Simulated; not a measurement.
# What PBE and RPA@r²SCAN cost for CrO2Cl2

CrO2Cl2 has 5 atoms, and is taken here with a charge of −1 and with spin multiplicity 2. A run at the RPA@r²SCAN/def2-TZVPD level (220 basis functions) took 29 s, on 4 threads of an Intel Xeon Platinum 8488C (Sapphire Rapids).

Neighbour distances: Cr–Cl 2.12 Å, Cr–O 1.54 Å. Single points, computed with an electronic-structure code. Settings: def2-TZVPD (220 functions); unrestricted; no search from other starts; started from an earlier run. Each one ran with 4 threads of an Arm Neoverse N1.

| Method | Energy (hartree) | Wall time |
| --- | --- | --- |
| PBE-D4 | −2114.94904 | 8.5 s |
| r²SCAN-D4 | −2115.52583 | 19 s |
| PBE0-D4 | −2114.95996 | 18 s |

No ratio to PBE-D4 is drawn for r²SCAN-D4 or PBE0-D4, because of a start from an earlier run. The highest filled level lies above zero in at least one run, where the extra charge is then held only by the finite basis.

Another geometry was used too. Neighbour distances: Cr–Cl 2.10 Å, Cr–O 1.54 Å. Single point, computed with an electronic-structure code. Settings: def2-TZVPD (220 functions); unrestricted. RPA@r²SCAN (17 frozen orbitals) took 29 s on 4 threads of an Intel Xeon Platinum 8488C (Sapphire Rapids). Result: energy −2114.10672 hartree, correlation energy −2.08228 hartree.

The RPA@r²SCAN run was launched with `dft run in.yaml --threads 4 --pin off --events-out ev --progress --plain --max-ram 10444MiB`.

Times are wall-clock times, each measured once on a host shared with other jobs, which makes it rough. The times of the program are those of a development build of December 2026. Unless noted, its times include a search for a lower state from other starts. Results belong to these settings; their convergence is not shown here.
